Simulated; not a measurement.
# How long does CCSD(T) take for C5H7BN2?

C5H7BN2 (SMILES Bc1cncc(C)n1) has 15 atoms, and is taken here as neutral and with spin multiplicity 1. A run at the CCSD(T)/def2-SVP level (147 basis functions) took 73 s, on 2 threads of an Arm Neoverse V2. Every run below took under five minutes.

Neighbour distances include: C–N 1.33 to 1.36 Å, C–C 1.41 to 1.50 Å, B–C 1.55 Å, C–H 1.10 Å. Single points, computed with an electronic-structure code. Hardware for each run: 2 threads of an Arm Neoverse V2.
- MP2 (def2-TZVPP, 346 functions; 8 frozen orbitals): 22 s; energy −328.37467 hartree, correlation energy −1.28509 hartree
- CCSD(T) (def2-SVP, 147 functions; 8 frozen orbitals): 73 s; energy −327.87833 hartree, correlation energy −1.15126 hartree

No ratio is drawn from the two times, since the runs differ in settings.

Another geometry was used too. Neighbour distances include: C–N 1.32 to 1.35 Å, C–C 1.40 to 1.49 Å, B–C 1.55 Å, C–H 1.08 to 1.09 Å. Single point, computed with an electronic-structure code. Settings: def2-SVP (147 functions); no search from other starts. r²SCAN-D4 took 4.5 s on 2 threads of an Arm Neoverse V2. Result: energy −328.62632 hartree, HOMO–LUMO gap 2.53 eV.

The CCSD(T)/def2-SVP run was launched with `dft run input.yaml --threads 2 --pin off --max-ram 5220MiB --events-out events.jsonl --progress --plain --runs-dir runs`.

Each time is the wall time of a single run on a host shared with other jobs, which makes it rough. The program was a development build of December 2026, and later builds may differ in speed. Unless noted, its times include a search for a lower state from other starts. The results hold for the settings shown, and need not be converged.
